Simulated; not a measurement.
# CFGeSi at 2 levels of theory: results, times and hardware

CFGeSi (SMILES [C]#[Si][Ge][F]) has 4 atoms, and is taken here as neutral and with spin multiplicity 2. A run at the r²SCAN-D4/def2-SVP level (78 basis functions) needed 6.0 s, on 1 thread of an Arm Neoverse V2.

Neighbour distances: Ge–Si 2.43 Å, Ge–F 1.84 Å, Si–C 1.74 Å. Single points, computed with an electronic-structure code. Settings: unrestricted. Each run used 1 thread of an Arm Neoverse V2.

| Method | Basis | Energy (hartree) | Wall time | Notes |
| --- | --- | --- | --- | --- |
| r²SCAN-D4 | def2-SVP (78 functions) | −2503.69311 | 6.0 s | no search from other starts |
| HF | STO-3G (37 functions) | −2472.55898 | 1.9 s |  |

No ratio is drawn from the two times, since the runs differ in settings. ⟨S²⟩ of the unrestricted determinant reaches 2.47, against 0.75 for a pure spin state.

The r²SCAN-D4/def2-SVP run was launched with `dft run input.yaml --threads 1 --pin off --max-ram 2610MiB --events-out events.jsonl --progress --plain --runs-dir runs`.

Each time is the wall time of a single run on a shared host, where other jobs can slow it. The program was a development build of December 2026, and later builds may differ in speed. Unless noted, its times include a search for a lower state from other starts. The results hold for the settings shown, and need not be converged.
